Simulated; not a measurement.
# The cost of calculations on C2H8ClOSbSi

C2H8ClOSbSi (SMILES CC[O][Sb]([SiH3])[Cl]) has 14 atoms, and is taken here as neutral and with spin multiplicity 1. A run at the CCSD(T)/def2-TZVPP level (339 basis functions) finished in 15 s, on one NVIDIA H100 GPU and 2 threads of an AMD EPYC 7R13 (Zen 3).

Neighbour distances include: Sb–Cl 2.38 Å, Si–Sb 2.59 Å, Sb–O 1.96 Å, C–O 1.42 Å. Single points, computed with an electronic-structure code. Settings: core potential. Each one ran with one NVIDIA H100 GPU and 2 threads of an AMD EPYC 7R13 (Zen 3).

| Method | Basis | Energy (hartree) | Correlation energy (hartree) | HOMO–LUMO gap (eV) | Dipole (D) | Wall time | Notes |
| --- | --- | --- | --- | --- | --- | --- | --- |
| BLYP-D4 | def2-TZVPP (339 functions) | −1146.24498 | – | 3.74 | – | 3.0 s |  |
| revPBE-D4 | def2-TZVPP (339 functions) | −1146.22134 | – | 3.80 | – | 2.2 s |  |
| B97M-V | def2-TZVPP (339 functions) | −1146.11990 | – | 4.21 | – | 4.1 s |  |
| r²SCAN-D4 | def2-TZVPP (339 functions) | −1146.28650 | – | 4.16 | 2.23 | 3.3 s | also forces |
| CAM-B3LYP-D4 | def2-TZVPP (339 functions) | −1146.28074 | – | 7.77 | – | 2.8 s |  |
| HSE06-D4 | def2-TZVPP (339 functions) | −1145.87068 | – | 4.82 | – | 2.9 s |  |
| PBE0-D4 | def2-TZVPP (339 functions) | −1145.89594 | – | 5.58 | – | 3.4 s |  |
| PBE-QIDH | def2-TZVPP (339 functions) | −1145.49328 | – | – | – | 3.2 s | 17 frozen orbitals |
| MP2 | def2-QZVPP (633 functions) | −1144.67648 | −1.56307 | – | – | 4.5 s | 17 frozen orbitals |
| RPA@PBE | def2-TZVPP (339 functions) | −1144.99500 | −2.00166 | – | – | 3.5 s | 17 frozen orbitals |
| CCSD(T) | def2-TZVPP (339 functions) | −1144.43183 | −1.35117 | – | – | 15 s | 17 frozen orbitals |

No ratio to BLYP-D4/def2-TZVPP is drawn for the higher levels, because of different settings or a GPU on a shared host.

The CCSD(T)/def2-TZVPP run was launched with `dft run in.yaml --threads 2 --pin off --events-out ev --progress --plain --max-ram 31744MiB --backend cuda --devices 0, --max-vram 18GiB`.

Times are wall-clock times, each measured once on a host shared with other jobs, which makes it rough. Other jobs may have used the GPU too. The times of the program are those of a development build of December 2026. Unless noted, its times include a search for a lower state from other starts. Results belong to these settings; their convergence is not shown here.
